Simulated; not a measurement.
# How long does r²SCAN take for CH7Si2?

CH7Si2 (SMILES [CH2][SiH2][SiH3]) has 10 atoms, and is taken here as neutral and with spin multiplicity 2. A run at the r²SCAN-D4/def2-SVP level (85 basis functions) took 1.2 s, on 2 threads of an Intel Xeon 6975P-C (Granite Rapids). Every run below took under ten seconds.

Neighbour distances: Si–Si 2.34 Å, Si–C 1.82 Å, Si–H 1.46 to 1.47 Å, C–H 1.08 Å. Single points, computed with an electronic-structure code. Settings: unrestricted. Each one ran with 2 threads of an Intel Xeon 6975P-C (Granite Rapids).

| Method | Basis | Energy (hartree) | Wall time | Notes |
| --- | --- | --- | --- | --- |
| r²SCAN-D4 | def2-SVP (85 functions) | −620.93647 | 1.2 s | no search from other starts |
| HF | STO-3G (30 functions) | −612.65137 | 0.12 s |  |

No cost ratio is given, since the runs differ in settings.

The r²SCAN-D4/def2-SVP run was launched with `dft run input.yaml --threads 2 --pin off --max-ram 4350MiB --events-out events.jsonl --progress --plain --runs-dir runs`.

Times are wall-clock times, each measured once on a host shared with other jobs, which makes it rough. The times of the program are those of a development build of December 2026. Unless noted, its times include a search for a lower state from other starts. The results hold for the settings shown, and need not be converged.
